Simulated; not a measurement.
# Si2NH5Cl: results and run times by method

Si2NH5Cl has 9 atoms, and is taken here as neutral and with spin multiplicity 2. A run at the CCSD(T)/def2-TZVPP level (227 basis functions) needed 11 s, on one NVIDIA H100 GPU and 4 threads of an AMD EPYC 7R13 (Zen 3). Every run below took under five minutes.

Neighbour distances: Si–Cl 2.07 Å, Si–N 1.71 to 1.74 Å, Si–H 1.48 to 1.49 Å, N–H 1.01 Å. The geometry need not be a minimum. Single points, run with an electronic-structure code. Settings: unrestricted.

| Method | Basis | Energy (hartree) | Correlation energy (hartree) | Wall time | Hardware | Notes |
| --- | --- | --- | --- | --- | --- | --- |
| BLYP-D4 | def2-TZVPP (227 functions) | −1097.03629 | – | 2.3 s | 4 threads, AMD EPYC 7R13 (Zen 3) |  |
| PBE-D4 | def2-TZVPP (227 functions) | −1096.49592 | – | 2.2 s | 4 threads, AMD EPYC 7R13 (Zen 3) |  |
| B97M-V | def2-TZVPP (227 functions) | −1096.77308 | – | 8.5 s | 4 threads, AMD EPYC 7R13 (Zen 3) |  |
| r²SCAN-D4 | def2-TZVPP (227 functions) | −1096.94122 | – | 5.0 s | 4 threads, AMD EPYC 7R13 (Zen 3) |  |
| B3LYP-D4 | def2-TZVPP (227 functions) | −1097.12628 | – | 3.9 s | 4 threads, AMD EPYC 7R13 (Zen 3) |  |
| PBE0-D4 | def2-TZVPP (227 functions) | −1096.59621 | – | 5.0 s | 4 threads, AMD EPYC 7R13 (Zen 3) |  |
| ωB97M-V | def2-TZVPP (227 functions) | −1096.95581 | – | 9.5 s | 4 threads, AMD EPYC 7R13 (Zen 3) |  |
| PBE-QIDH | def2-TZVPP (227 functions) | −1096.32939 | – | 4.9 s | 4 threads, AMD EPYC 7R13 (Zen 3) | 16 frozen orbitals |
| MP2 | def2-QZVPP (417 functions) | −1095.56618 | −0.67703 | 6.0 s | 1 × NVIDIA H100 + 4 threads, AMD EPYC 7R13 (Zen 3) | 16 frozen orbitals |
| RPA@PBE | def2-TZVPP (227 functions) | −1095.89457 | −1.09900 | 4.0 s | 4 threads, AMD EPYC 7R13 (Zen 3) | 16 frozen orbitals |
| CCSD(T) | def2-TZVPP (227 functions) | −1095.55942 | −0.70451 | 11 s | 1 × NVIDIA H100 + 4 threads, AMD EPYC 7R13 (Zen 3) | 16 frozen orbitals |

No ratio to PBE-D4/def2-TZVPP is drawn for the higher levels, because of different hardware or settings or searches for a lower state.

Neighbour distances at the start: Si–Cl 2.39 Å, Si–N 1.73 Å, Si–H 1.49 to 1.54 Å, N–H 1.01 Å. Geometry optimisation, run with an electronic-structure code. Settings: def2-TZVP (172 functions); unrestricted. PBE0-D4 took 79 s on one NVIDIA H100 GPU and 4 threads of an AMD EPYC 7R13 (Zen 3). Result: energy −1096.59438 hartree, dipole 1.70 D.

The CCSD(T)/def2-TZVPP run was launched with `dft run in.yaml --threads 4 --pin off --events-out ev --progress --plain --max-ram 66560MiB --backend cuda --devices 0, --max-vram 37GiB`.

Times are wall-clock times, each measured once on a shared host, where other jobs can slow it. Other jobs may have used the GPU too. The times of the program are those of a development build of December 2026. Unless noted, its times include a search for a lower state from other starts. The results hold for the settings shown, and need not be converged.
